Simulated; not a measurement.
How long does B3LYP take for C4H11F3InN?

C4H11F3InN has 20 atoms, and is taken here with a charge of −1 and with spin multiplicity 2. A run at the B3LYP-D4/def2-TZVP level (364 basis functions) needed 45 s, on 4 threads of an Arm Neoverse V1, building on an earlier run. Every run below took under a minute.

Neighbour distances include: In–F 1.97 Å, In–N 2.26 Å, C–N 1.47 to 1.49 Å, C–C 1.52 Å. Single points, computed with an electronic-structure code. Settings: def2-TZVP (364 functions); unrestricted; no search from other starts; core potential. Hardware for each run: 4 threads of an Arm Neoverse V1.

Method    Energy (hartree)  Wall time  Notes
PBE-D4    −703.24430        15 s       started from an earlier run
B3LYP-D4  −703.90610        45 s       started from an earlier run
PBE0-D4   −703.26234        36 s

No ratio to PBE-D4 is drawn for B3LYP-D4 or PBE0-D4, because of different settings or a start from an earlier run. The highest filled level lies above zero in at least one run, where the extra charge is then held only by the finite basis.

The B3LYP-D4 run was launched with:
    dft run in.yaml --threads 4 --pin off --events-out ev --progress --plain --max-ram 6963MiB

Times are wall-clock times, each measured once on a shared host, where other jobs can slow it. The times of the program are those of a development build of December 2026. The results hold for the settings shown, and need not be converged.
